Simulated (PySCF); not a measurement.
# HfNH2Br3 at 9 levels of theory: results, times and hardware

HfNH2Br3 has 7 atoms, and is taken here as neutral and with spin multiplicity 1. A run at the CCSD(T)/def2-TZVP level (227 basis functions) took 12 min in PySCF, on 2 threads of an Intel Xeon 6975P-C (Granite Rapids).

Neighbour distances: Hf–Br 2.49 to 2.50 Å, Hf–N 1.99 Å, N–H 1.01 Å. Single points, run with PySCF 2.14.0. Settings: density fitting; core potential. Each one ran with 2 threads of an Intel Xeon 6975P-C (Granite Rapids).

| Method | Basis | Energy (hartree) | Correlation energy (hartree) | HOMO–LUMO gap (eV) | Dipole (D) | Wall time | Notes |
| --- | --- | --- | --- | --- | --- | --- | --- |
| PBE-D4 | def2-TZVPP (259 functions) | −7825.56174 | – | 4.17 | 2.66 | 25 s |  |
| SVWN5 | def2-TZVPP (259 functions) | −7815.57046 | – | 4.11 | 2.72 | 20 s |  |
| r²SCAN-D4 | def2-TZVPP (259 functions) | −7826.71787 | – | 4.68 | 2.73 | 33 s |  |
| B3LYP-D4 | def2-TZVPP (259 functions) | −7826.87626 | – | 5.86 | 2.68 | 21 s |  |
| PBE0-D4 | def2-TZVPP (259 functions) | −7825.80008 | – | 6.31 | 2.70 | 18 s |  |
| ωB97M-V | def2-TZVPP (259 functions) | −7826.23270 | – | 10.60 | 2.72 | 64 s |  |
| B2PLYP | def2-TZVPP (259 functions) | −7825.36485 | – | – | – | 19 s | 43 frozen orbitals |
| MP2 | def2-TZVPP (259 functions) | −7821.68966 | −1.01171 | – | – | 9.6 s | 43 frozen orbitals |
| CCSD(T) | def2-TZVP (227 functions) | −7821.72495 | −1.05250 | – | – | 12 min | 43 frozen orbitals |

With matching settings and hardware, ωB97M-V/def2-TZVPP took about 2.5 times as long as PBE-D4/def2-TZVPP, B2PLYP/def2-TZVPP about 0.75 times and MP2/def2-TZVPP about 0.38 times. A ratio under one can come from fewer iterations or a quieter host. No ratio to PBE-D4/def2-TZVPP is drawn for CCSD(T)/def2-TZVP, since the runs differ in settings.

The CCSD(T)/def2-TZVP run was launched with `python input.py`.

Times are wall-clock times, each measured once on a shared host, where other jobs can slow it. Results belong to these settings; their convergence is not shown here.
